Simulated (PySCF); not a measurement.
# Timings for C3H7ClOSi: PBE, PBE0 and more

C3H7ClOSi (SMILES C=CO[SiH2]CCl) has 13 atoms, and is taken here as neutral and with spin multiplicity 1. A TDDFT calculation at the PBE0/def2-SVPD level (190 basis functions) took 26 s in PySCF, on 1 thread of an Intel Xeon Platinum 8488C (Sapphire Rapids). Every run below took under a minute.

Neighbour distances include: C–Cl 1.78 Å, Si–O 1.62 Å, Si–C 1.90 Å, C–O 1.35 Å. TDDFT calculations with polarisability, run with PySCF 2.14.0 (with in-house routines). Settings: density fitting. Hardware for each run: 1 thread of an Intel Xeon Platinum 8488C (Sapphire Rapids).

| Method | Basis | Lowest singlet excitation (eV) | HOMO–LUMO gap (eV) | Wall time | Notes |
| --- | --- | --- | --- | --- | --- |
| PBE | 6-311+G(2d,p) (220 functions) | 4.96 | 4.94 | 28 s | 1 singlet; Tamm–Dancoff |
| CAM-B3LYP | def2-SVPD (190 functions) | 6.43 | 9.43 | 21 s | 3 singlets |
| PBE0 | def2-SVPD (190 functions) | 6.02 | 7.16 | 26 s | 6 singlets and 2 triplets; also fields on a grid |

No ratio to PBE/6-311+G(2d,p) is drawn for CAM-B3LYP/def2-SVPD or PBE0/def2-SVPD, since the runs differ in settings.

Times are wall-clock times, each measured once on a host shared with other jobs, which makes it rough. The results hold for the settings shown, and need not be converged.
